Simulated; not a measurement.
The cost of calculations on P3

P3 has 3 atoms, and is taken here with a charge of −1 and with spin multiplicity 1. A run at the CCSD(T)/def2-TZVPPD level (144 basis functions) needed 2.2 s, on 4 threads of an Arm Neoverse V2, building on an earlier run. Every run below took under ten seconds.

Neighbour distances: P–P 1.96 Å. Single points, computed with an electronic-structure code. Settings: no search from other starts. Hardware for each run: 4 threads of an Arm Neoverse V2.

Method      Basis                        Energy (hartree)  Correlation energy (hartree)  HOMO–LUMO gap (eV)  Wall time  Notes
PBE-D4      def2-TZVPD (129 functions)   −1023.66991       –                             2.67                0.75 s     started from an earlier run; also forces
r²SCAN-D4   def2-TZVPD (129 functions)   −1024.05202       –                             2.94                1.4 s      started from an earlier run
HF          6-31G (39 functions)         −1022.03393       –                             7.96                0.10 s
HSE06-D4    def2-TZVPD (129 functions)   −1023.71816       –                             3.39                0.85 s     started from an earlier run
r²SCAN0-D4  def2-TZVPD (129 functions)   −1024.02629       –                             4.29                1.6 s      started from an earlier run
ωB97M-V     def2-TZVPD (129 functions)   −1024.05283       –                             7.45                2.1 s      started from an earlier run
B2PLYP      def2-TZVPD (129 functions)   −1023.75582       –                             –                   1.3 s      15 frozen orbitals; started from an earlier run
MP2         def2-TZVPD (129 functions)   −1022.68825       −0.45875                      –                   0.60 s     15 frozen orbitals; started from an earlier run
RPA@PBE     def2-TZVPD (129 functions)   −1022.93040       −0.74230                      –                   1.0 s      15 frozen orbitals; started from an earlier run
CCSD(T)     def2-TZVPPD (144 functions)  −1022.74461       −0.51501                      –                   2.2 s      15 frozen orbitals; started from an earlier run

No ratio to PBE-D4/def2-TZVPD is drawn for the higher levels, since the runs differ in settings.

The CCSD(T)/def2-TZVPPD run was launched with:
    dft run in.yaml --threads 4 --pin off --events-out ev --progress --plain --max-ram 3916MiB

Each time is the wall time of a single run on a host shared with other jobs, which makes it rough. The times of the program are those of a development build of December 2026. Results belong to these settings; their convergence is not shown here.
